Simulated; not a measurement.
# What r²SCAN and CCSD(T) cost for ZnAlSiH3F

ZnAlSiH3F (SMILES [F][Al+][Zn][SiH3]) has 7 atoms, and is taken here with a charge of +1 and with spin multiplicity 1. A run at the CCSD(T)/def2-SVP level (96 basis functions) needed 32 s, on 1 thread of an Intel Xeon at 2.5 GHz (Skylake/Cascade Lake). Every run below took under a minute.

Neighbour distances: Zn–Si 2.39 Å, Zn–Al 2.65 Å, Al–F 1.65 Å, Si–H 1.50 Å. Single points, run with an electronic-structure code. Hardware for each run: 1 thread of an Intel Xeon at 2.5 GHz (Skylake/Cascade Lake).
- PBE0 (def2-TZVPD, 204 functions; also forces): 24 s; energy −2412.24604 hartree, HOMO–LUMO gap 4.93 eV
- MP2 (def2-TZVPP, 221 functions; 16 frozen orbitals): 30 s; energy −2410.98470 hartree, correlation energy −1.25319 hartree
- CCSD(T) (def2-SVP, 96 functions; 16 frozen orbitals): 32 s; energy −2409.89132 hartree, correlation energy −0.72094 hartree

No ratio to PBE0/def2-TZVPD is drawn for MP2/def2-TZVPP or CCSD(T)/def2-SVP, since the runs differ in settings.

Another geometry was used too. Neighbour distances: Zn–Si 2.49 Å, Zn–Al 2.78 Å, Al–F 1.63 Å, Si–H 1.46 to 1.47 Å. Single point, run with an electronic-structure code. Settings: def2-SVP (96 functions); no search from other starts. r²SCAN-D4 took 5.4 s on 1 thread of an Intel Xeon at 2.5 GHz (Skylake/Cascade Lake). Result: energy −2412.13698 hartree, HOMO–LUMO gap 3.72 eV.

The CCSD(T)/def2-SVP run was launched with `dft run input.yaml --threads 1 --pin off --max-ram 2610MiB --events-out events.jsonl --progress --plain --runs-dir runs`.

Times are wall-clock times, each measured once on a host shared with other jobs, which makes it rough. The times of the program are those of a development build of December 2026. Unless noted, its times include a search for a lower state from other starts. The results hold for the settings shown, and need not be converged.
